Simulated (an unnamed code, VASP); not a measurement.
# What r²SCAN cost for TlSbO3

The system is a crystal of composition TlSbO3. A relaxation of cell and atoms at the r²SCAN+rVV10 level (10 atoms, 6×6×6 k mesh) needed 1.9 min in the unnamed code, on 4 threads of an Arm Neoverse V1.

Starting cell: 10 atoms, space group R-3, edges of 7.866 Å, angles of 39.8°, 17.94 Å³ per atom. Relaxation of cell and atoms, computed with the unnamed code. Settings: plane waves to 500 eV with PAW; a 6×6×6 k mesh; no spin polarisation. r²SCAN+rVV10 took 1.9 min on 4 threads of an Arm Neoverse V1. Result: relaxed volume 17.23 Å³/atom, gap 2.77 eV.

The cell is the same as at the start above. Single point with forces and stress, run with VASP 6.6.1. Settings: plane waves to 600 eV with PAW (O, Sb, Tl_d); a 6×6×6 k mesh; no spin polarisation; PBEsol, with 1 MPI rank on an AMD EPYC (Zen 5). Result: gap 2.41 eV, pressure 0.1 GPa, largest force 0.051 eV/Å.

The r²SCAN+rVV10 run was launched with `dft run input.yaml --threads 4 --pin off --max-ram 4608MiB --backend cpu --events-out ev --progress --plain --runs-dir out`.

Each time is the wall time of a single run on a shared host, where other jobs can slow it. The times of the unnamed code are those of a development build of December 2026. Gaps are read on the k mesh, which can miss the band edges. Results belong to these settings; their convergence is not shown here.
